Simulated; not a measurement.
# How long does CCSD(T) take for BSiPNH8?

BSiPNH8 (SMILES [SiH3]NB[PH3+]) has 12 atoms, and is taken here with a charge of +1 and with spin multiplicity 1. A run at the CCSD(T)/def2-SVP level (104 basis functions) needed 6.0 s, on 2 threads of an Intel Xeon Platinum 8259CL (Cascade Lake). Every run below took under ten seconds.

Neighbour distances include: Si–N 1.84 Å, B–P 1.99 Å, B–N 1.38 Å, P–H 1.42 Å. Single points, run with an electronic-structure code. Hardware for each run: 2 threads of an Intel Xeon Platinum 8259CL (Cascade Lake).
- PBE0 (def2-TZVPD, 232 functions; also forces): 8.4 s; energy −714.73722 hartree, HOMO–LUMO gap 6.70 eV
- MP2 (def2-TZVPP, 258 functions; 12 frozen orbitals): 6.6 s; energy −713.92754 hartree, correlation energy −0.58816 hartree
- CCSD(T) (def2-SVP, 104 functions; 12 frozen orbitals): 6.0 s; energy −713.57899 hartree, correlation energy −0.55655 hartree

No ratio to PBE0/def2-TZVPD is drawn for MP2/def2-TZVPP or CCSD(T)/def2-SVP, since the runs differ in settings.

Another geometry was used too. Neighbour distances include: Si–N 1.81 Å, B–P 1.92 Å, B–N 1.36 Å, P–H 1.38 Å. Single point, run with an electronic-structure code. Settings: def2-SVP (104 functions); no search from other starts. r²SCAN-D4 took 1.5 s on 2 threads of an Intel Xeon Platinum 8259CL (Cascade Lake). Result: energy −714.67409 hartree, HOMO–LUMO gap 5.22 eV.

The CCSD(T)/def2-SVP run was launched with `dft run input.yaml --threads 2 --pin off --max-ram 4350MiB --events-out events.jsonl --progress --plain --runs-dir runs`.

Each time is the wall time of a single run on a host shared with other jobs, which makes it rough. The program was a development build of December 2026, and later builds may differ in speed. Unless noted, its times include a search for a lower state from other starts. Results belong to these settings; their convergence is not shown here.
